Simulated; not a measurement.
The cost of calculations on C3H7FGeO

C3H7FGeO (SMILES FC1C[CH]([GeH3])O1) has 13 atoms, and is taken here as neutral and with spin multiplicity 1. A run at the CCSD(T)/def2-SVP level (137 basis functions) finished in 1.9 min, on 2 threads of an AMD EPYC (Zen 3). Every run below took under five minutes.

Neighbour distances include: Ge–C 1.99 Å, C–F 1.38 Å, C–O 1.41 to 1.46 Å, C–C 1.54 to 1.55 Å. Single points, run with an electronic-structure code. Each run used 2 threads of an AMD EPYC (Zen 3).

Method   Basis                       Energy (hartree)  Correlation energy (hartree)  Wall time  Notes
MP2      def2-TZVPP (301 functions)  −2368.65648       −1.24409                      33 s       14 frozen orbitals
CCSD(T)  def2-SVP (137 functions)    −2367.88610       −1.08410                      1.9 min    14 frozen orbitals

No cost ratio is given, since the runs differ in settings.

Another geometry was used too. Neighbour distances include: Ge–C 1.98 Å, C–F 1.37 Å, C–O 1.39 to 1.45 Å, C–C 1.52 to 1.53 Å. Single point, computed with an electronic-structure code. Settings: def2-SVP (137 functions); no search from other starts. r²SCAN-D4 took 6.3 s on 2 threads of an AMD EPYC (Zen 3). Result: energy −2369.90925 hartree, HOMO–LUMO gap 7.03 eV.

The CCSD(T)/def2-SVP run was launched with:
    dft run input.yaml --threads 2 --pin off --max-ram 5220MiB --events-out events.jsonl --progress --plain --runs-dir runs

Times are wall-clock times, each measured once on a host shared with other jobs, which makes it rough. The program was a development build of December 2026, and later builds may differ in speed. Unless noted, its times include a search for a lower state from other starts. Results belong to these settings; their convergence is not shown here.
